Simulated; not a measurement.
# How long does PBE0 take for C6H14O2?

C6H14O2 (SMILES CC(C)C(C)(O)CO) has 22 atoms, and is taken here as neutral and with spin multiplicity 1. A run at the PBE0-D4/def2-TZVP level (332 basis functions) took 7.5 s, on 2 threads of an Intel Xeon 6975P-C (Granite Rapids).

Neighbour distances: C–O 1.40 to 1.43 Å, C–C 1.53 to 1.55 Å, O–H 0.96 to 0.97 Å, C–H 1.09 to 1.10 Å. Single points, run with an electronic-structure code. Each run used 2 threads of an Intel Xeon 6975P-C (Granite Rapids).

| Method | Basis | Energy (hartree) | HOMO–LUMO gap (eV) | Wall time | Notes |
| --- | --- | --- | --- | --- | --- |
| r²SCAN-D4 | def2-SVP (182 functions) | −387.00440 | 7.09 | 2.5 s | no search from other starts |
| HF | STO-3G (54 functions) | −380.27771 | – | 0.36 s |  |

No cost ratio is given, since the runs differ in settings.

Another geometry was used too. Neighbour distances: C–O 1.39 to 1.43 Å, C–C 1.52 to 1.54 Å, O–H 0.96 to 0.97 Å, C–H 1.10 to 1.11 Å. Single point, computed with an electronic-structure code. Settings: def2-TZVP (332 functions). PBE0-D4 took 7.5 s on 2 threads of an Intel Xeon 6975P-C (Granite Rapids). Result: energy −387.22858 hartree.

The PBE0-D4/def2-TZVP run was launched with `dft run input.yaml --threads 2 --pin off --max-ram 5220MiB --events-out events.jsonl --progress --plain --runs-dir runs`.

Times are wall-clock times, each measured once on a host shared with other jobs, which makes it rough. The program was a development build of December 2026, and later builds may differ in speed. Unless noted, its times include a search for a lower state from other starts. Results belong to these settings; their convergence is not shown here.
